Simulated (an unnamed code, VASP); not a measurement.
# What PBE and HSE06 cost for Sn

The system is a periodic cell of composition Sn. A run at the HSE06 level (4 atoms, 6×6×4 k mesh) needed 29 s in the unnamed code, on 4 threads of an AMD EPYC 9R45 (Zen 5).

Cell: 4 atoms, edges of 5.889, 5.889 and 5.166 Å, angles of 109.8°, 109.8° and 38.8°, 26.19 Å³ per atom. Single points with forces and stress, run with the unnamed code. Settings: no spin polarisation.

| Method | Basis | k mesh | Gap (eV) | Pressure (GPa) | Wall time | Hardware |
| --- | --- | --- | --- | --- | --- | --- |
| PBEsol | PAW (an earlier set), 420 eV | 4×4×4 | none | 0.4 | 1.9 s | 2 threads, Intel Xeon at 2.3 GHz |
| r²SCAN | PAW (an earlier set), 500 eV | 12×12×10 | none | 1.7 | 55 s | 2 threads, Intel Xeon Platinum 8488C (Sapphire Rapids) |
| HSE06 | PAW (an earlier set), 420 eV | 6×6×4 | none | 1.6 | 29 s | 4 threads, AMD EPYC 9R45 (Zen 5) |

No ratio to PBEsol is drawn for r²SCAN or HSE06, since the runs differ in hardware and settings.

Starting cell: 4 atoms, space group C2/m, edges of 5.644, 5.644 and 5.152 Å, angles of 106.9°, 106.9° and 47.3°, 28.59 Å³ per atom. Relaxations of cell and atoms, run with the unnamed code. Settings: a 10×10×10 k mesh; no spin polarisation. Each run used 2 threads of an Intel Xeon Platinum 8488C (Sapphire Rapids).

| Method | Basis | Relaxed volume (Å³/atom) | Gap (eV) | Wall time | Notes |
| --- | --- | --- | --- | --- | --- |
| PBE-D3(BJ) | PAW (an earlier set), 420 eV | 26.48 | none | 3.1 min |  |
| r²SCAN | PAW (an earlier set), 500 eV | 27.23 | none | 6.5 min | also fields on a grid |

No ratio is drawn from the two times, since the runs differ in settings.

Another cell: 2 atoms, edges of 4.463, 4.463 and 4.458 Å, angles of 97.3°, 97.3° and 138.3°, 27.62 Å³ per atom. Single points with forces and stress, run with VASP 6.6.1. Settings: an 18×18×12 k mesh; no spin polarisation.

| Method | Basis | Gap (eV) | Pressure (GPa) | Hardware |
| --- | --- | --- | --- | --- |
| r²SCAN | PAW (Sn_d), 550 eV | none | −0.1 | 1 MPI rank, AMD EPYC (Zen 5) |
| r²SCAN | PAW (Sn_d), 520 eV | none | −0.1 | 1 × NVIDIA H100 + 1 MPI rank, AMD EPYC 7R13 (Zen 3) |

The HSE06 run was launched with `dft run input.yaml --threads 4 --pin off --max-ram 10240MiB --backend cpu --events-out ev --progress --plain --runs-dir out`.

Each time is the wall time of a single run on a host shared with other jobs, which makes it rough. The unnamed code was a development build of December 2026, and later builds may differ in speed. Results belong to these settings; their convergence is not shown here.
